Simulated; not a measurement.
# The cost of calculations on C3H7KO

C3H7KO has 12 atoms, and is taken here as neutral and with spin multiplicity 1. A run at the r²SCAN-D4/def2-SVP level (115 basis functions) took 3.3 s, on 2 threads of an Arm Neoverse V2. Every run below took under ten seconds.

Neighbour distances include: K–O 2.64 Å, K–C 3.12 to 3.28 Å, C–O 1.40 Å, C–C 1.50 Å. Single points, computed with an electronic-structure code. Each run used 2 threads of an Arm Neoverse V2.

| Method | Basis | Energy (hartree) | Wall time | Notes |
| --- | --- | --- | --- | --- |
| r²SCAN-D4 | def2-SVP (115 functions) | −793.19887 | 3.3 s | no search from other starts |
| HF | STO-3G (40 functions) | −783.07473 | 0.18 s |  |

No ratio is drawn from the two times, since the runs differ in settings.

The r²SCAN-D4/def2-SVP run was launched with `dft run input.yaml --threads 2 --pin off --max-ram 4350MiB --events-out events.jsonl --progress --plain --runs-dir runs`.

Times are wall-clock times, each measured once on a host shared with other jobs, which makes it rough. The program was a development build of December 2026, and later builds may differ in speed. Unless noted, its times include a search for a lower state from other starts. Results belong to these settings; their convergence is not shown here.
